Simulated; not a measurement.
# How long does CCSD(T) take for GeNH2Cl?

GeNH2Cl has 5 atoms, and is taken here as neutral and with spin multiplicity 1. A run at the CCSD(T)/def2-TZVP level (128 basis functions) needed 19 s, on 1 thread of an AMD EPYC 7R13 (Zen 3). Every run below took under a minute.

Neighbour distances: Ge–Cl 2.17 Å, Ge–N 1.69 Å, Ge–H 1.52 Å, N–H 1.03 Å. Single points, computed with an electronic-structure code. Settings: def2-TZVP (128 functions). Each one ran with 1 thread of an AMD EPYC 7R13 (Zen 3).

| Method | Energy (hartree) | Correlation energy (hartree) | Wall time | Notes |
| --- | --- | --- | --- | --- |
| PBE | −2592.62738 | – | 1.8 s |  |
| SVWN5 | −2588.11580 | – | 0.97 s |  |
| r²SCAN | −2593.12104 | – | 3.6 s |  |
| HF | −2590.49756 | – | 1.6 s |  |
| B3LYP | −2593.25093 | – | 2.7 s |  |
| PBE0-D4 | −2592.71321 | – | 2.3 s |  |
| ωB97M-V | −2593.02680 | – | 7.8 s |  |
| B2PLYP | −2592.64975 | – | 4.5 s | 15 frozen orbitals |
| MP2 | −2591.14280 | −0.64521 | 2.7 s | 15 frozen orbitals |
| CCSD(T) | −2591.19031 | −0.69272 | 19 s | 15 frozen orbitals |

At the same numerical settings on the same kind of machine, ωB97M-V took about 4.4 times as long as PBE, B2PLYP about 2.5 times and MP2 about 1.5 times. No ratio to PBE is drawn for B3LYP or CCSD(T), since the runs differ in settings. MP2 gives 93 % of the correlation energy of CCSD(T).

The CCSD(T) run was launched with `dft run in.yaml --threads 1 --pin off --max-ram 3480MiB --events-out events.jsonl --progress --plain --runs-dir runs`.

Each time is the wall time of a single run on a shared host, where other jobs can slow it. The times of the program are those of a development build of December 2026. Unless noted, its times include a search for a lower state from other starts. Results belong to these settings; their convergence is not shown here.
